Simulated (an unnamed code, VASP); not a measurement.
# The cost of calculations on AlTe

The system is a crystal of composition AlTe. A relaxation of cell and atoms at the r²SCAN level (2 atoms, 5×5×5 k mesh) finished in 50 s in VASP, with 1 MPI rank on an Intel Xeon 6975P-C (Granite Rapids).

Starting cell: 2 atoms, space group F-43m, edges of 4.537 Å, angles of 60°, 33.02 Å³ per atom. Relaxation of cell and atoms, computed with VASP 6.6.1. Settings: plane waves to 550 eV with PAW (Al, Te); a 5×5×5 k mesh; no spin polarisation. r²SCAN took 50 s with 1 MPI rank on an Intel Xeon 6975P-C (Granite Rapids). Result: relaxed volume 32.78 Å³/atom, no gap.

The time of r²SCAN includes a first relaxation with PBE, which took 9.9 s.

Starting cell: 2 atoms, space group F-43m, edges of 4.438 Å, angles of 60°, 30.91 Å³ per atom. Relaxation of cell and atoms, computed with the unnamed code. Further output: DOS, Bader charges, populations and fields on a grid. Settings: plane waves to 420 eV with PAW; a 9×9×9 k mesh; no spin polarisation; started from an earlier run; PBE. Result: relaxed volume 35.42 Å³/atom, no gap.

Each step of the r²SCAN run was launched with `mpirun -np 1 vasp_std > vasp.out`.

Times are wall-clock times, each measured once on a shared host, where other jobs can slow it. The results hold for the settings shown, and need not be converged.
